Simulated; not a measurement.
# Timings for C2OSi: r²SCAN, CCSD(T) and more

C2OSi (SMILES O=C=C=[Si]) has 4 atoms, and is taken here as neutral and with spin multiplicity 1. A run at the CCSD(T)/def2-TZVPP level (135 basis functions) took 40 s, on 1 thread of an AMD EPYC (Zen 3).

Neighbour distances: Si–C 1.68 Å, C–O 1.16 Å, C–C 1.30 Å. Single points, computed with an electronic-structure code. Each run used 1 thread of an AMD EPYC (Zen 3).
- PBE0 (def2-TZVPD, 157 functions; also forces): 14 s; energy −440.62876 hartree, HOMO–LUMO gap 5.02 eV, dipole 2.19 D
- CCSD(T) (def2-TZVPP, 135 functions; 8 frozen orbitals): 40 s; energy −440.17859 hartree, correlation energy −0.65509 hartree

No cost ratio is given, since the runs differ in settings. A busy host probably lengthened the run of CCSD(T)/def2-TZVPP.

Another geometry was used too. Neighbour distances: Si–C 1.74 Å, C–O 1.18 Å, C–C 1.26 Å. Single point, run with an electronic-structure code. Settings: def2-SVP (60 functions); no search from other starts. r²SCAN-D4 took 2.4 s on 1 thread of an AMD EPYC (Zen 3). Result: energy −440.54065 hartree.

The CCSD(T)/def2-TZVPP run was launched with `dft run input.yaml --threads 1 --pin off --max-ram 2610MiB --events-out events.jsonl --progress --plain --runs-dir runs`.

Each time is the wall time of a single run on a host shared with other jobs, which makes it rough. The program was a development build of December 2026, and later builds may differ in speed. Unless noted, its times include a search for a lower state from other starts. Results belong to these settings; their convergence is not shown here.
